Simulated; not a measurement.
# Ta5Br3 at 2 levels of theory: results, times and hardware

The system is a crystal of composition Ta5Br3. A run at the r²SCAN level (8 atoms, 4×4×10 k mesh) took 1.7 min, on 1 thread of an AMD EPYC (Zen 3). Every run below took under ten minutes.

Cell: 8 atoms, space group P4/mmm, edges of 7.492, 7.492 and 3.386 Å, angles of 90°, 23.76 Å³ per atom. Single points with forces and stress, run with an electronic-structure code. Settings: a 4×4×10 k mesh; no spin polarisation. Each run used 1 thread of an AMD EPYC (Zen 3).

| Method | Basis | Gap (eV) | Pressure (GPa) | Largest force (eV/Å) | Wall time | Notes |
| --- | --- | --- | --- | --- | --- | --- |
| PBE | PAW, 420 eV | none | 0.0 | 0.000 | 6.3 min | also bands on a path, DOS, Bader charges, populations and fields on a grid |
| r²SCAN | PAW, 500 eV | none | −1.7 | 0.280 | 1.7 min |  |

No cost ratio is given, since the runs differ in settings.

The r²SCAN run was launched with `dft run input.yaml --threads 1 --pin off --max-ram 2560MiB --backend cpu --events-out ev --progress --plain --runs-dir out`.

Each time is the wall time of a single run on a shared host, where other jobs can slow it. The program was a development build of December 2026, and later builds may differ in speed. Results belong to these settings; their convergence is not shown here.
